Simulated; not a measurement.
# The cost of calculations on CH4BGaO

CH4BGaO has 8 atoms, and is taken here as neutral and with spin multiplicity 1. A run at the CCSD(T)/def2-TZVP level (165 basis functions) took 47 s, on 2 threads of an Arm Neoverse V1. Every run below took under a minute.

Neighbour distances include: Ga–C 2.08 Å, B–O 1.37 Å, B–C 1.53 Å, O–H 0.96 Å. Single points, computed with an electronic-structure code. Each run used 2 threads of an Arm Neoverse V1.

| Method | Basis | Energy (hartree) | Correlation energy (hartree) | HOMO–LUMO gap (eV) | Dipole (D) | Wall time | Notes |
| --- | --- | --- | --- | --- | --- | --- | --- |
| PBE0 | def2-TZVPD (204 functions) | −2065.11992 | – | 4.30 | 0.53 | 6.0 s | also forces |
| CCSD(T) | def2-TZVP (165 functions) | −2063.85196 | −0.75725 | – | – | 47 s | 12 frozen orbitals |

No ratio is drawn from the two times, since the runs differ in settings.

The CCSD(T)/def2-TZVP run was launched with `dft run input.yaml --threads 2 --pin off --max-ram 4350MiB --events-out events.jsonl --progress --plain --runs-dir runs`.

Times are wall-clock times, each measured once on a shared host, where other jobs can slow it. The times of the program are those of a development build of December 2026. Unless noted, its times include a search for a lower state from other starts. The results hold for the settings shown, and need not be converged.
